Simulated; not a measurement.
# The cost of calculations on CaGa143N144

The system is a supercell of composition CaGa143N144 with a charge of −1 per cell. A run at the HSE06 level (288 atoms, 1×1×1 shifted k mesh) needed 12 min, on one NVIDIA GB200 GPU and 8 threads of an Arm Neoverse V2.

Cell: 288 atoms, edges of 12.731, 16.538 and 15.557 Å, angles of 90°, 11.37 Å³ per atom. Single point with forces, populations and analysis of states, run with an electronic-structure code. Settings: plane waves to 420 eV with PAW; a 1×1×1 shifted k mesh; no spin polarisation; symmetry off. HSE06 took 12 min on one NVIDIA GB200 GPU and 8 threads of an Arm Neoverse V2. Result: gap 3.69 eV, largest force 0.129 eV/Å.

Starting cell: 288 atoms, edges of 12.731, 16.538 and 15.557 Å, angles of 90°, 11.37 Å³ per atom. Its atoms' positions may differ from those above. Relaxation of the atoms, computed with an electronic-structure code. Further output: populations. Settings: plane waves to 420 eV with PAW; a 1×1×1 shifted k mesh; no spin polarisation; symmetry off. PBEsol took 27 s on one NVIDIA GB200 GPU and 8 threads of an Arm Neoverse V2. Result: gap 2.35 eV.

The HSE06 run was launched with `dft run in.yaml --threads 8 --pin off --max-ram 118750MiB --runs-dir r --events-out ev --progress --plain --backend cuda --devices 0, --max-vram 170GiB`.

Times are wall-clock times, each measured once on a shared host, where other jobs can slow it. Other jobs may have used the GPU too. The program was a development build of December 2026, and later builds may differ in speed. Gaps lie between the cell's highest filled and lowest empty level on the k mesh. The results hold for the settings shown, and need not be converged.
